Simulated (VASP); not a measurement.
The cost of calculations on C4H10O

The system is C4H10O in a periodic box. A run at the PBE0 level (15 atoms, 1×1×1 k mesh) took 13 min in VASP, with 1 MPI rank on an Intel Xeon Platinum 8559C (Emerald Rapids).

Cell: 15 atoms, edges of 13.000, 14.000 and 13.000 Å, angles of 90°. Single points with forces and stress, computed with VASP 6.6.1. Settings: plane waves to 520 eV with PAW (C, H, O); a 1×1×1 k mesh; no spin polarisation. Hardware for each run: 1 MPI rank on an Intel Xeon Platinum 8559C (Emerald Rapids).

Method  Gap (eV)  Largest force (eV/Å)  Wall time  Notes
PBE     5.35      0.122                 3.5 min    also fields on a grid
PBE0    7.40      0.608                 13 min     PRECFOCK = Fast

No ratio is drawn from the two times, since the runs differ in settings. The gap is 2.05 eV wider with PBE0 than with PBE. The time of PBE0 includes a first step with PBE, which took 2.9 min.

Each step of the PBE0 run was launched with:
    mpirun -np 1 vasp_gam > vasp.out

Each time is the wall time of a single run on a shared host, where other jobs can slow it. Gaps lie between the cell's highest filled and lowest empty level on the k mesh. Results belong to these settings; their convergence is not shown here.
